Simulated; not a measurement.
# The cost of calculations on CClF2

CClF2 has 4 atoms, and is taken here with a charge of +1 and with spin multiplicity 1. A run at the CCSD(T)/def2-TZVPP level (135 basis functions) needed 21 s, on 2 threads of an Arm Neoverse V1. Every run below took under a minute.

Neighbour distances: Cl–F 1.64 Å, C–Cl 1.60 Å, C–F 1.21 Å. Single points, run with an electronic-structure code. Settings: def2-TZVPP (135 functions). Each one ran with 2 threads of an Arm Neoverse V1.

| Method | Energy (hartree) | Correlation energy (hartree) | HOMO–LUMO gap (eV) | Wall time | Notes |
| --- | --- | --- | --- | --- | --- |
| PBE-D4 | −697.16395 | – | – | 1.1 s |  |
| r²SCAN-D4 | −697.43043 | – | – | 2.7 s |  |
| B3LYP-D4 | −697.56606 | – | – | 1.4 s |  |
| PBE0-D4 | −697.16630 | – | 6.24 | 1.5 s |  |
| ωB97M-V | −697.46344 | – | – | 4.6 s |  |
| CCSD(T) | −696.67764 | −0.90864 | – | 21 s | 8 frozen orbitals |

On like hardware and at like settings, r²SCAN-D4 took about 2.5 times as long as PBE-D4, ωB97M-V about 4.4 times and CCSD(T) about 20 times.

The CCSD(T) run was launched with `dft run in.yaml --threads 2 --pin off --events-out ev --progress --plain --max-ram 4352MiB`.

Times are wall-clock times, each measured once on a host shared with other jobs, which makes it rough. The program was a development build of December 2026, and later builds may differ in speed. Unless noted, its times include a search for a lower state from other starts. The results hold for the settings shown, and need not be converged.
